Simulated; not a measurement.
# Timings for C3H6O2SSi: r²SCAN, CCSD(T) and more

C3H6O2SSi (SMILES C#CCS[SiH](O)O) has 13 atoms, and is taken here as neutral and with spin multiplicity 1. A run at the CCSD(T)/def2-SVP level (136 basis functions) needed 29 s, on 2 threads of an Intel Xeon at 2.7 GHz. Every run below took under a minute.

Neighbour distances include: Si–S 2.18 Å, C–S 1.86 Å, Si–O 1.67 Å, C–C 1.22 to 1.45 Å. Single points, computed with an electronic-structure code. Each run used 2 threads of an Intel Xeon at 2.7 GHz.
- MP2 (def2-TZVPP, 323 functions; 15 frozen orbitals): 16 s; energy −954.73504 hartree, correlation energy −1.25330 hartree
- CCSD(T) (def2-SVP, 136 functions; 15 frozen orbitals): 29 s; energy −953.98403 hartree, correlation energy −1.07707 hartree

No ratio is drawn from the two times, since the runs differ in settings.

Another geometry was used too. Neighbour distances include: Si–S 2.16 Å, C–S 1.85 Å, Si–O 1.61 to 1.62 Å, C–C 1.20 to 1.44 Å. Single point, run with an electronic-structure code. Settings: def2-SVP (136 functions); no search from other starts. r²SCAN-D4 took 2.7 s on 2 threads of an Intel Xeon at 2.7 GHz. Result: energy −955.48389 hartree.

The CCSD(T)/def2-SVP run was launched with `dft run input.yaml --threads 2 --pin off --max-ram 5220MiB --events-out events.jsonl --progress --plain --runs-dir runs`.

Each time is the wall time of a single run on a host shared with other jobs, which makes it rough. The times of the program are those of a development build of December 2026. Unless noted, its times include a search for a lower state from other starts. The results hold for the settings shown, and need not be converged.
